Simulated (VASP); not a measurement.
DyTe: results and run times by method

The system is a crystal of composition DyTe. A run at the r²SCAN level (2 atoms, 5×5×5 k mesh) needed 7.5 min in VASP, with 1 MPI rank on an Intel Xeon. Every run below took under ten minutes.

Cell: 2 atoms, space group P-6m2, edges of 4.104, 4.104 and 4.005 Å, angles of 90°, 90° and 120°, 29.21 Å³ per atom. Single points with forces, stress, populations and fields on a grid, computed with VASP 6.6.1. Settings: a 5×5×5 k mesh; spin-polarised. Hardware for each run: 1 MPI rank on an Intel Xeon.

Method  Basis                 Gap (eV)  Pressure (GPa)  Net moment (μB)  Wall time  Notes
PBE+U   PAW (Dy, Te), 600 eV  none      1.4             5.72             2.8 min    U = 4 eV on Dy
r²SCAN  PAW (Dy, Te), 800 eV  none      3.0             5.47             7.5 min

No ratio is drawn from the two times, since the runs differ in settings. The time of r²SCAN includes a first step with PBE, which took 2.0 min.

Each step of the r²SCAN run was launched with:
    mpirun -np 1 vasp_std > vasp.out

Times are wall-clock times, each measured once on a host shared with other jobs, which makes it rough. Some runs may not have reached the lowest state. Results belong to these settings; their convergence is not shown here.
